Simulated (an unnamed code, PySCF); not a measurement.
# Timings for C2H9NO2Si2: r²SCAN and more

C2H9NO2Si2 (SMILES [SiH3]N[SiH]1OCCO1) has 16 atoms, and is taken here as neutral and with spin multiplicity 1. An NMR calculation at the PBE0/pcSseg-1 level (178 basis functions) finished in PySCF.

Neighbour distances include: Si–O 1.64 Å, Si–N 1.71 to 1.73 Å, C–O 1.39 to 1.40 Å, C–C 1.54 Å. Single points, run with the unnamed code. Each run used 4 threads of an Arm Neoverse V1.

| Method | Basis | Energy (hartree) | Wall time | Notes |
| --- | --- | --- | --- | --- |
| r²SCAN-D4 | def2-SVP (151 functions) | −865.31293 | 2.1 s | no search from other starts |
| HF | STO-3G (52 functions) | −852.79499 | 0.20 s |  |

No cost ratio is given, since the runs differ in settings.

Another geometry was used too. Neighbour distances include: Si–O 1.68 Å, Si–N 1.71 to 1.75 Å, C–O 1.41 Å, C–C 1.54 Å. NMR calculation, computed with PySCF 2.14.0 (with in-house routines). Settings: pcSseg-1 (178 functions); density fitting; continuum solvent, benzene; PBE0. Result: mean C shielding 117.7 ppm, mean H shielding 27.31 ppm, HOMO–LUMO gap 8.25 eV.

The r²SCAN-D4/def2-SVP run was launched with `dft run input.yaml --threads 4 --pin off --max-ram 7830MiB --events-out events.jsonl --progress --plain --runs-dir runs`.

Each time is the wall time of a single run on a shared host, where other jobs can slow it. The unnamed code was a development build of December 2026, and later builds may differ in speed. Unless noted, its times include a search for a lower state from other starts. The results hold for the settings shown, and need not be converged.
